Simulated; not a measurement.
# Timings for C5H8N: r²SCAN, CCSD(T) and more

C5H8N (SMILES CC#[N+]C=CC) has 14 atoms, and is taken here with a charge of +1 and with spin multiplicity 1. A run at the CCSD(T)/def2-SVP level (124 basis functions) finished in 21 s, on 2 threads of an Intel Xeon at 2.7 GHz. Every run below took under a minute.

Neighbour distances: C–N 1.16 to 1.38 Å, C–C 1.35 to 1.48 Å, C–H 1.09 to 1.10 Å. Single points, computed with an electronic-structure code. Each one ran with 2 threads of an Intel Xeon at 2.7 GHz.

| Method | Basis | Energy (hartree) | Correlation energy (hartree) | Wall time | Notes |
| --- | --- | --- | --- | --- | --- |
| MP2 | def2-TZVPP (298 functions) | −249.26381 | −0.99292 | 15 s | 6 frozen orbitals |
| CCSD(T) | def2-SVP (124 functions) | −248.90338 | −0.90813 | 21 s | 6 frozen orbitals |

No cost ratio is given, since the runs differ in settings.

Another geometry was used too. Neighbour distances: C–N 1.16 to 1.34 Å, C–C 1.34 to 1.47 Å, C–H 1.08 to 1.09 Å. Single point, computed with an electronic-structure code. Settings: def2-SVP (124 functions); no search from other starts. r²SCAN-D4 took 2.4 s on 2 threads of an Intel Xeon at 2.7 GHz. Result: energy −249.46427 hartree.

The CCSD(T)/def2-SVP run was launched with `dft run input.yaml --threads 2 --pin off --max-ram 4350MiB --events-out events.jsonl --progress --plain --runs-dir runs`.

Times are wall-clock times, each measured once on a host shared with other jobs, which makes it rough. The program was a development build of December 2026, and later builds may differ in speed. Unless noted, its times include a search for a lower state from other starts. The results hold for the settings shown, and need not be converged.
